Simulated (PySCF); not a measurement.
# What PW91 and PBE0 cost for C4H4FNSe

C4H4FNSe (SMILES C[Se]C=C(F)C#N) has 11 atoms, and is taken here as neutral and with spin multiplicity 1. An NMR calculation at the PBE0/pcSseg-1 level (163 basis functions) needed 16 s in PySCF, on 1 thread of an AMD EPYC 7B13 (Zen 3).

Neighbour distances include: C–Se 1.87 to 1.95 Å, C–F 1.35 Å, C–N 1.15 Å, C–C 1.34 to 1.41 Å. NMR calculations, run with PySCF 2.14.0 (with in-house routines). Settings: density fitting. Hardware for each run: 1 thread of an AMD EPYC 7B13 (Zen 3).
- PW91 (def2-TZVP, 258 functions): 48 s; mean C shielding 81.2 ppm, mean H shielding 28.54 ppm, HOMO–LUMO gap 3.25 eV
- PBE0 (pcSseg-1, 163 functions; also field gradients): 16 s; mean C shielding 82.2 ppm, mean H shielding 28.36 ppm, HOMO–LUMO gap 5.10 eV

No ratio is drawn from the two times, since the runs differ in settings.

Each time is the wall time of a single run on a shared host, where other jobs can slow it. The results hold for the settings shown, and need not be converged.
